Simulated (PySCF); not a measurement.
# C5H9NOSi: results and run times by method

C5H9NOSi (SMILES C[SiH]1CCC(C#N)O1) has 17 atoms, and is taken here as neutral and with spin multiplicity 1. An NMR calculation at the PBE0/pcSseg-1 level (188 basis functions) took 32 s in PySCF, on 1 thread of an Arm Neoverse V2. Every run below took under a minute.

Neighbour distances include: Si–O 1.65 Å, Si–C 1.89 to 1.91 Å, C–O 1.41 Å, C–N 1.14 Å. NMR calculations, computed with PySCF 2.14.0 (with in-house routines). Settings: pcSseg-1 (188 functions); density fitting. Hardware for each run: 1 thread of an Arm Neoverse V2.

| Method | Mean C shielding (ppm) | Mean H shielding (ppm) | HOMO–LUMO gap (eV) | Wall time | Notes |
| --- | --- | --- | --- | --- | --- |
| PBE | 134.5 | 29.56 | 6.21 | 25 s | continuum solvent, benzene |
| PBE0 | 139.9 | 29.79 | 8.86 | 32 s | also field gradients |

No ratio is drawn from the two times, since the runs differ in settings.

Each time is the wall time of a single run on a host shared with other jobs, which makes it rough. Results belong to these settings; their convergence is not shown here.
